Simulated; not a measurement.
C2H4BF3O at 2 levels of theory: results, times and hardware

C2H4BF3O (SMILES FBOCC(F)F) has 11 atoms, and is taken here as neutral and with spin multiplicity 1. A run at the r²SCAN-D4/def2-SVP level (118 basis functions) finished in 2.0 s, on 2 threads of an Arm Neoverse V2. Every run below took under ten seconds.

Neighbour distances include: C–F 1.35 Å, C–O 1.41 Å, B–F 1.33 Å, B–O 1.33 Å. Single points, run with an electronic-structure code. Each one ran with 2 threads of an Arm Neoverse V2.

Method     Basis                     Energy (hartree)  HOMO–LUMO gap (eV)  Wall time  Notes
r²SCAN-D4  def2-SVP (118 functions)  −477.72526        8.00                2.0 s      no search from other starts
HF         STO-3G (39 functions)     −469.57766        –                   0.18 s

No ratio is drawn from the two times, since the runs differ in settings.

The r²SCAN-D4/def2-SVP run was launched with:
    dft run input.yaml --threads 2 --pin off --max-ram 5220MiB --events-out events.jsonl --progress --plain --runs-dir runs

Each time is the wall time of a single run on a shared host, where other jobs can slow it. The times of the program are those of a development build of December 2026. Unless noted, its times include a search for a lower state from other starts. The results hold for the settings shown, and need not be converged.
